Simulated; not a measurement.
# NiH: results and run times by method

The system is a crystal of composition NiH. A relaxation of cell and atoms at the r²SCAN level (2 atoms, 20×20×20 k mesh) took 28 s, on 1 thread of an Arm Neoverse V1. Every run below took under a minute.

Starting cell: 2 atoms, space group Fm-3m, edges of 2.600 Å, angles of 60°, 6.22 Å³ per atom. Relaxations of cell and atoms, computed with an electronic-structure code. Settings: no spin polarisation. Each run used 1 thread of an Arm Neoverse V1.
- LDA (plane waves to 420 eV with PAW; 22×22×22 mesh): 17 s; relaxed volume 6.01 Å³/atom, no gap
- PBE (plane waves to 420 eV with PAW; 10×10×10 mesh): 3.3 s; relaxed volume 6.45 Å³/atom, no gap
- r²SCAN (plane waves to 500 eV with PAW; 20×20×20 mesh; also fields on a grid): 28 s; relaxed volume 6.23 Å³/atom, no gap

No ratio to PBE is drawn for r²SCAN, since the runs differ in settings.

The r²SCAN run was launched with `dft run input.yaml --threads 1 --pin off --max-ram 2560MiB --backend cpu --events-out ev --progress --plain --runs-dir out`.

Times are wall-clock times, each measured once on a shared host, where other jobs can slow it. The times of the program are those of a development build of December 2026. The results hold for the settings shown, and need not be converged.
